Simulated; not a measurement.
# What r²SCAN and CCSD(T) cost for C4H4BBrSe

C4H4BBrSe (SMILES Bc1[se]ccc1Br) has 11 atoms, and is taken here as neutral and with spin multiplicity 1. A run at the CCSD(T)/def2-SVP level (154 basis functions) finished in 2.9 min, on 2 threads of an Intel Xeon at 2.5 GHz (Skylake/Cascade Lake). Every run below took under five minutes.

Neighbour distances include: C–Br 1.89 Å, C–Se 1.84 to 1.89 Å, C–C 1.38 to 1.42 Å, B–C 1.52 Å. Single points, run with an electronic-structure code. Each one ran with 2 threads of an Intel Xeon at 2.5 GHz (Skylake/Cascade Lake).
- MP2 (def2-TZVPP, 307 functions; 23 frozen orbitals): 61 s; energy −5152.05212 hartree, correlation energy −1.28591 hartree
- CCSD(T) (def2-SVP, 154 functions; 23 frozen orbitals): 2.9 min; energy −5151.09810 hartree, correlation energy −1.14315 hartree

No ratio is drawn from the two times, since the runs differ in settings.

Another geometry was used too. Neighbour distances include: C–Br 1.89 Å, C–Se 1.84 to 1.89 Å, C–C 1.36 to 1.41 Å, B–C 1.52 Å. Single point, run with an electronic-structure code. Settings: def2-SVP (154 functions); no search from other starts. r²SCAN-D4 took 9.0 s on 2 threads of an Intel Xeon at 2.5 GHz (Skylake/Cascade Lake). Result: energy −5154.50596 hartree, HOMO–LUMO gap 3.28 eV.

The CCSD(T)/def2-SVP run was launched with `dft run input.yaml --threads 2 --pin off --max-ram 5220MiB --events-out events.jsonl --progress --plain --runs-dir runs`.

Times are wall-clock times, each measured once on a host shared with other jobs, which makes it rough. The program was a development build of December 2026, and later builds may differ in speed. Unless noted, its times include a search for a lower state from other starts. The results hold for the settings shown, and need not be converged.
